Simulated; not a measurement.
# Timings for Li4Al2: PBE, PBE0 and more

Li4Al2 has 6 atoms, and is taken here with a charge of −1 and with spin multiplicity 2. A run at the PBE0-D4/def2-TZVPD level (154 basis functions) needed 6.5 s, on 4 threads of an Intel Xeon 6975P-C (Granite Rapids), building on an earlier run. Every run below took under ten seconds.

Neighbour distances: Al–Al 2.48 Å, Li–Al 2.59 to 2.75 Å. Single points, computed with an electronic-structure code. Settings: def2-TZVPD (154 functions); unrestricted; no search from other starts; started from an earlier run. Hardware for each run: 4 threads of an Intel Xeon 6975P-C (Granite Rapids).
- PBE-D4: 4.2 s; energy −514.62762 hartree
- r²SCAN-D4: 8.5 s; energy −514.90133 hartree
- PBE0-D4: 6.5 s; energy −514.67702 hartree

No ratio to PBE-D4 is drawn for r²SCAN-D4 or PBE0-D4, because of a start from an earlier run. The highest filled level lies above zero in at least one run, where the extra charge is then held only by the finite basis. ⟨S²⟩ of the unrestricted determinant reaches 0.92, against 0.75 for a pure spin state.

The PBE0-D4 run was launched with `dft run in.yaml --threads 4 --pin off --events-out ev --progress --plain --max-ram 3916MiB`.

Times are wall-clock times, each measured once on a shared host, where other jobs can slow it. The times of the program are those of a development build of December 2026. The results hold for the settings shown, and need not be converged.
